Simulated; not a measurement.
# The cost of calculations on In7S

The system is a crystal of composition In7S. A run at the r²SCAN level (16 atoms, 8×8×2 k mesh) needed 89 s, on 1 thread of an Intel Xeon 6975P-C (Granite Rapids). Every run below took under five minutes.

Cell: 16 atoms, space group P4/nmm, edges of 4.077, 4.077 and 26.118 Å, angles of 90°, 27.14 Å³ per atom. Single points with forces and stress, computed with an electronic-structure code. Settings: no spin polarisation. Each one ran with 1 thread of an Intel Xeon 6975P-C (Granite Rapids).

| Method | Basis | k mesh | Gap (eV) | Pressure (GPa) | Largest force (eV/Å) | Wall time |
| --- | --- | --- | --- | --- | --- | --- |
| PBE | PAW, 420 eV | 6×6×1 | none | 0.0 | 0.140 | 16 s |
| r²SCAN | PAW, 500 eV | 8×8×2 | none | −1.6 | 0.090 | 89 s |

No cost ratio is given, since the runs differ in settings.

The r²SCAN run was launched with `dft run input.yaml --threads 1 --pin off --max-ram 2560MiB --backend cpu --events-out ev --progress --plain --runs-dir out`.

Each time is the wall time of a single run on a host shared with other jobs, which makes it rough. The times of the program are those of a development build of December 2026. The results hold for the settings shown, and need not be converged.
